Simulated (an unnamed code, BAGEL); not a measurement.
# The cost of calculations on C2H3ClF2

C2H3ClF2 (SMILES FCC(F)Cl) has 8 atoms, and is taken here as neutral and with spin multiplicity 1. A run at the PBE0/cc-pVDZ level (89 basis functions) took 14 s in BAGEL, on 1 thread of an Arm Neoverse N1. Every run below took under a minute.

Neighbour distances: C–Cl 1.77 Å, C–F 1.35 to 1.37 Å, C–C 1.51 Å, C–H 1.09 Å. Single points, computed with the unnamed code. Each run used 1 thread of an Intel Xeon Platinum 8259CL (Cascade Lake).
- SVWN5 (x2c-TZVPPall, 208 functions; also forces): 5.1 s; energy −736.17430 hartree, HOMO–LUMO gap 6.68 eV, dipole 1.42 D
- r²SCAN (aug-cc-pVDZ, 146 functions): 8.4 s; energy −737.77686 hartree, HOMO–LUMO gap 7.37 eV
- HF (6-31G*, 85 functions; density fitting): 0.75 s; energy −735.82218 hartree

No ratio to SVWN5/x2c-TZVPPall is drawn for r²SCAN/aug-cc-pVDZ, since the runs differ in settings.

The geometry is the same as above. Single points, run with BAGEL 1.2.2. Settings: cc-pVDZ (89 functions); density fitting with qzvpp-jkfit. Each one ran with 1 thread of an Arm Neoverse N1.
- HF: 2.4 s; energy −735.86203 hartree, HOMO–LUMO gap 17.29 eV, dipole 1.75 D
- PBE0: 14 s; energy −737.47341 hartree, HOMO–LUMO gap 9.66 eV, dipole 1.37 D

No cost ratio is given, because of a very short run.

The PBE0/cc-pVDZ run was launched with `BAGEL_NUM_THREADS=1 BAGEL job.json > job.out`.

Each time is the wall time of a single run on a shared host, where other jobs can slow it. The times of the unnamed code are those of a development build of December 2026. Unless noted, its times include a search for a lower state from other starts. The results hold for the settings shown, and need not be converged.
